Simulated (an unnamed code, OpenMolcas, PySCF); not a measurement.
# SiH2F: results and run times by method

SiH2F has 4 atoms, and is taken here with a charge of +1 and with spin multiplicity 1. A run at the CCSD(T)/def2-QZVPP level (187 basis functions) finished in 14 s in the unnamed code, on 1 thread of an Arm Neoverse V2.

Neighbour distances: Si–F 1.60 Å, Si–H 1.46 Å. Single points, run with the unnamed code.

| Method | Basis | Energy (hartree) | Correlation energy (hartree) | HOMO–LUMO gap (eV) | Wall time | Hardware | Notes |
| --- | --- | --- | --- | --- | --- | --- | --- |
| PBE | cc-pVDZ (42 functions) | −389.97243 | – | 5.32 | 0.72 s | 1 thread, Arm Neoverse N1 |  |
| r²SCAN | cc-pVDZ (42 functions) | −390.14929 | – | – | 2.1 s | 1 thread, Arm Neoverse N1 | also forces |
| HF | cc-pVDZ (42 functions) | −389.25171 | – | – | 0.36 s | 1 thread, Arm Neoverse N1 | unrestricted |
| B3LYP | cc-pVDZ (42 functions) | −390.24270 | – | – | 0.90 s | 1 thread, Arm Neoverse N1 |  |
| CAM-B3LYP | cc-pVDZ (42 functions) | −390.20089 | – | – | 1.0 s | 1 thread, Arm Neoverse N1 |  |
| ωB97M-V | cc-pVDZ (42 functions) | −390.17452 | – | 12.22 | 4.6 s | 1 thread, Arm Neoverse N1 | also forces |
| PBE-QIDH | cc-pVDZ (42 functions) | −389.87615 | – | – | 1.3 s | 1 thread, Arm Neoverse N1 | 6 frozen orbitals |
| RPA@PBE | cc-pVDZ (42 functions) | −389.67169 | −0.44510 | – | 1.6 s | 1 thread, Arm Neoverse N1 | 6 frozen orbitals |
| CCSD(T) | cc-pVDZ (42 functions) | −389.54549 | −0.29378 | – | 1.4 s | 1 thread, Arm Neoverse N1 | 6 frozen orbitals; also forces |
| CCSD(T) | def2-QZVPP (187 functions) | −389.73870 | −0.40508 | – | 14 s | 1 thread, Arm Neoverse V2 | 6 frozen orbitals |
| BCCD(T) | cc-pVDZ (42 functions) | −389.54567 | −0.29396 | – | 0.69 s | 1 thread, Arm Neoverse N1 | 6 frozen orbitals |
| CCSDT | cc-pVDZ (42 functions) | −389.54606 | −0.29434 | – | 32 s | 1 thread, Arm Neoverse N1 | 6 frozen orbitals; no search from other starts; also forces |
| CCSDT(Q) | cc-pVDZ (42 functions) | −389.54666 | −0.29495 | – | 8.5 s | 1 thread, Arm Neoverse N1 | 6 frozen orbitals |

At the same numerical settings on the same kind of machine, PBE-QIDH/cc-pVDZ took about 1.3 times as long as CAM-B3LYP/cc-pVDZ, RPA@PBE/cc-pVDZ about 1.5 times and CCSDT(Q)/cc-pVDZ about 8.4 times. No ratio to CAM-B3LYP/cc-pVDZ is drawn for the other higher levels, because of different hardware or settings or a very short run. CCSDT(Q)/cc-pVDZ lies 1.17 millihartree below CCSD(T)/cc-pVDZ.

Another geometry was used too. Neighbour distances: Si–F 1.62 Å, Si–H 1.45 Å. Single points, run with PySCF 2.14.0. Settings: STO-3G (16 functions). Each run used 1 thread of an Arm Neoverse V2.

| Method | Energy (hartree) | Correlation energy (hartree) | HOMO–LUMO gap (eV) | Notes |
| --- | --- | --- | --- | --- |
| PBE | −385.18389 | – | 2.69 |  |
| r²SCAN | −385.39266 | – | 3.17 |  |
| B3LYP | −385.43578 | – | 5.01 |  |
| B2PLYP | −385.19515 | – | – | 6 frozen orbitals |
| MP2 | −384.60318 | −0.07208 | – | 6 frozen orbitals |
| CISD | −384.62442 | −0.09331 | – | 6 frozen orbitals |
| CCSD(T) | −384.63466 | −0.10356 | – | 6 frozen orbitals |
| CCSDT(Q) | −384.63636 | −0.10525 | – | 6 frozen orbitals |

No ratio to PBE is drawn for the higher levels, because of a very short run. CCSDT(Q) lies 1.70 millihartree below CCSD(T).

The geometry is the same as just above. Single points, run with OpenMolcas 26.06. Settings: STO-3G (16 functions). Each run used 1 thread of an AMD EPYC 7R43 (Zen 3).

| Method | Energy (hartree) | Correlation energy (hartree) | HOMO–LUMO gap (eV) | Notes |
| --- | --- | --- | --- | --- |
| PBE | −385.18389 | – | 2.69 |  |
| r²SCAN | −385.39267 | – | 3.17 |  |
| HF | −384.53111 | – | 13.87 |  |
| PBE0 | −385.23608 | – | 5.54 |  |
| B2PLYP | −385.19515 | – | – | 6 frozen orbitals |
| MP2 | −384.60318 | −0.07208 | – | 6 frozen orbitals |
| CISD | −384.62442 | −0.09331 | – | 6 frozen orbitals |
| CCSD(T) | −384.63466 | −0.10356 | – | 6 frozen orbitals; Cholesky decomposition |

The CCSD(T)/def2-QZVPP run was launched with `dft run in.yaml --threads 1 --pin off --events-out ev --progress --plain --max-ram 2393MiB`.

Each time is the wall time of a single run on a host shared with other jobs, which makes it rough. The times of the unnamed code are those of a development build of December 2026. Unless noted, its times include a search for a lower state from other starts. Results belong to these settings; their convergence is not shown here.
